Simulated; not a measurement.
How long does CCSD(T) take for Sr4?

Sr4 has 4 atoms, and is taken here as neutral and with spin multiplicity 1. A run at the CCSD(T)/def2-TZVPP level (160 basis functions) finished in 2.0 min, on 4 threads of an Arm Neoverse N1, building on an earlier run. Every run below took under five minutes.

Neighbour distances: Sr–Sr 4.17 Å. Single points, computed with an electronic-structure code. Settings: no search from other starts. Each run used 4 threads of an Arm Neoverse N1.

Method    Basis                       Energy (hartree)  Correlation energy (hartree)  HOMO–LUMO gap (eV)  Wall time  Notes
PBE       def2-TZVP (132 functions)   −122.80772        –                             1.02                2.4 s      core potential; started from an earlier run
B97M-V    def2-TZVP (132 functions)   −122.88391        –                             1.05                14 s       core potential; started from an earlier run
r²SCAN    def2-TZVP (132 functions)   −122.83214        –                             1.08                7.5 s      core potential; started from an earlier run; also forces
HF        STO-3G (88 functions)       −12396.49443      –                             8.50                0.95 s
PBE0      def2-TZVP (132 functions)   −122.77676        –                             1.98                2.6 s      core potential; started from an earlier run
r²SCANh   def2-TZVP (132 functions)   −122.80277        –                             1.44                6.5 s      core potential; started from an earlier run
ωB97M-V   def2-TZVP (132 functions)   −122.53990        –                             4.46                15 s       core potential; started from an earlier run
PBE-QIDH  def2-TZVP (132 functions)   −122.56404        –                             –                   6.0 s      no frozen orbitals; core potential; started from an earlier run
MP2       def2-TZVP (132 functions)   −122.10997        −0.72349                      –                   1.9 s      no frozen orbitals; core potential; started from an earlier run
RPA@PBE   def2-TZVP (132 functions)   −122.44696        −1.08406                      –                   5.5 s      no frozen orbitals; core potential; started from an earlier run
CCSD(T)   def2-TZVPP (160 functions)  −122.34579        −0.95926                      –                   2.0 min    no frozen orbitals; core potential; started from an earlier run

No ratio to PBE/def2-TZVP is drawn for the higher levels, because of different settings or a start from an earlier run.

The CCSD(T)/def2-TZVPP run was launched with:
    dft run in.yaml --threads 4 --pin off --events-out ev --progress --plain --max-ram 3916MiB

Each time is the wall time of a single run on a shared host, where other jobs can slow it. The times of the program are those of a development build of December 2026. Results belong to these settings; their convergence is not shown here.
